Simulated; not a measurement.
# Pd3Au2 at 8 levels of theory: results, times and hardware

Pd3Au2 has 5 atoms, and is taken here with a charge of +1 and with spin multiplicity 2. A run at the RPA@PBE/def2-TZVP level (200 basis functions) finished in 34 s, on 4 threads of an Arm Neoverse V1, building on an earlier run. Every run below took under five minutes.

Neighbour distances: Au–Au 2.63 Å, Pd–Au 2.57 to 2.65 Å, Pd–Pd 2.58 Å. Single points, run with an electronic-structure code. Settings: def2-TZVP (200 functions); unrestricted; no search from other starts; core potential; started from an earlier run. Hardware for each run: 4 threads of an Arm Neoverse V1.

| Method | Energy (hartree) | Correlation energy (hartree) | Wall time | Notes |
| --- | --- | --- | --- | --- |
| BLYP-D4 | −654.93051 | – | 35 s |  |
| PBE-D4 | −655.17179 | – | 32 s | also forces |
| r²SCAN-D4 | −655.25839 | – | 65 s |  |
| PBE0-D4 | −654.96116 | – | 34 s |  |
| r²SCANh-D4 | −655.14206 | – | 88 s |  |
| PBE-QIDH | −654.18485 | – | 1.8 min | no frozen orbitals |
| MP2 | −652.80315 | −2.22026 | 35 s | no frozen orbitals |
| RPA@PBE | −653.37448 | −3.08226 | 34 s | no frozen orbitals |

No ratio to PBE-D4 is drawn for the higher levels, since the runs differ in settings. ⟨S²⟩ of the unrestricted determinant reaches 1.78, against 0.75 for a pure spin state.

The RPA@PBE run was launched with `dft run in.yaml --threads 4 --pin off --events-out ev --progress --plain --max-ram 4787MiB`.

Each time is the wall time of a single run on a host shared with other jobs, which makes it rough. The program was a development build of December 2026, and later builds may differ in speed. The results hold for the settings shown, and need not be converged.
